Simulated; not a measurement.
The cost of calculations on C2H12N2Si2

C2H12N2Si2 (SMILES CN[SiH2]N[SiH2]C) has 18 atoms, and is taken here as neutral and with spin multiplicity 1. A run at the CCSD(T)/def2-SVP level (152 basis functions) took 23 s, on 4 threads of an Arm Neoverse V2.

Neighbour distances include: Si–N 1.73 to 1.75 Å, Si–C 1.87 Å, C–N 1.44 Å, Si–H 1.50 Å. Single points, run with an electronic-structure code. Each one ran with 4 threads of an Arm Neoverse V2.

Method   Basis                       Energy (hartree)  Correlation energy (hartree)  HOMO–LUMO gap (eV)  Dipole (D)  Wall time  Notes
PBE0     def2-SVPD (224 functions)   −771.21638        –                             7.19                1.63        6.0 s      also forces
MP2      def2-TZVPP (376 functions)  −770.70955        −1.03087                      –                   –           7.5 s      14 frozen orbitals
CCSD(T)  def2-SVP (152 functions)    −770.17968        −0.93358                      –                   –           23 s       14 frozen orbitals

No ratio to PBE0/def2-SVPD is drawn for MP2/def2-TZVPP or CCSD(T)/def2-SVP, since the runs differ in settings.

Another geometry was used too. Neighbour distances include: Si–N 1.72 to 1.73 Å, Si–C 1.89 Å, C–N 1.44 Å, Si–H 1.47 Å. Single point, computed with an electronic-structure code. Settings: def2-SVP (152 functions); no search from other starts. r²SCAN-D4 took 1.8 s on 4 threads of an Arm Neoverse V2. Result: energy −771.49696 hartree.

The CCSD(T)/def2-SVP run was launched with:
    dft run input.yaml --threads 4 --pin off --max-ram 7830MiB --events-out events.jsonl --progress --plain --runs-dir runs

Each time is the wall time of a single run on a host shared with other jobs, which makes it rough. The times of the program are those of a development build of December 2026. Unless noted, its times include a search for a lower state from other starts. Results belong to these settings; their convergence is not shown here.
